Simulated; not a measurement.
# Ge23H30: results and run times by method

Ge23H30 has 53 atoms, and is taken here as neutral and with spin multiplicity 3, which need not be its ground state. A run at the PBE0-D4/def2-SVP level (886 basis functions) took 29 s, on one NVIDIA H100 GPU and 11 threads of an AMD EPYC 7R13 (Zen 3). Every run below took under a minute.

Neighbour distances: Ge–Ge 2.44 to 2.47 Å, Ge–H 1.56 Å. Single points, run with an electronic-structure code. Settings: def2-SVP (886 functions); unrestricted; no search from other starts; density fitting. Each run used one NVIDIA H100 GPU and 11 threads of an AMD EPYC 7R13 (Zen 3).
- PBE-D4 (started from an earlier run): 12 s; energy −47776.38717 hartree
- PBE0-D4: 29 s; energy −47777.65978 hartree

No ratio is drawn from the two times, since the runs differ in settings.

The PBE0-D4 run was launched with `dft run in.yaml --threads 11 --pin off --events-out ev --progress --plain --max-ram 120832MiB --backend cuda --devices 0, --max-vram 75GiB`.

Each time is the wall time of a single run on a host shared with other jobs, which makes it rough. The program was a development build of December 2026, and later builds may differ in speed. The results hold for the settings shown, and need not be converged.
